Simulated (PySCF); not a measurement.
# The cost of calculations on CeN2H6

CeN2H6 has 9 atoms, and is taken here with a charge of +3 and with spin multiplicity 1. A run at the ωB97X level (91 basis functions) needed 7.8 s in PySCF, on 2 threads of an Arm Neoverse V1, building on an earlier run. Every run below took under a minute.

Neighbour distances: Ce–N 2.51 Å, N–H 1.05 Å. Single points with forces, computed with PySCF 2.14.0. Settings: Ce lcecp-1-SVP with ECP47, N def2-SVP, H def2-SVP (91 functions); density fitting; one f electron in the core, outside the multiplicity; started from an earlier run. Hardware for each run: 2 threads of an Arm Neoverse V1.
- BLYP: 8.4 s; energy −144.06978 hartree, HOMO–LUMO gap 4.89 eV
- TPSS: 10 s; energy −144.17358 hartree, HOMO–LUMO gap 5.31 eV
- r²SCAN: 9.1 s; energy −144.09598 hartree, HOMO–LUMO gap 5.79 eV
- ωB97X: 7.8 s; energy −144.12438 hartree, HOMO–LUMO gap 12.15 eV

No ratio to BLYP is drawn for TPSS, r²SCAN or ωB97X, because of a start from an earlier run.

The ωB97X run was launched with `OMP_NUM_THREADS=2 python run.py`.

Times are wall-clock times, each measured once on a shared host, where other jobs can slow it. Results belong to these settings; their convergence is not shown here.
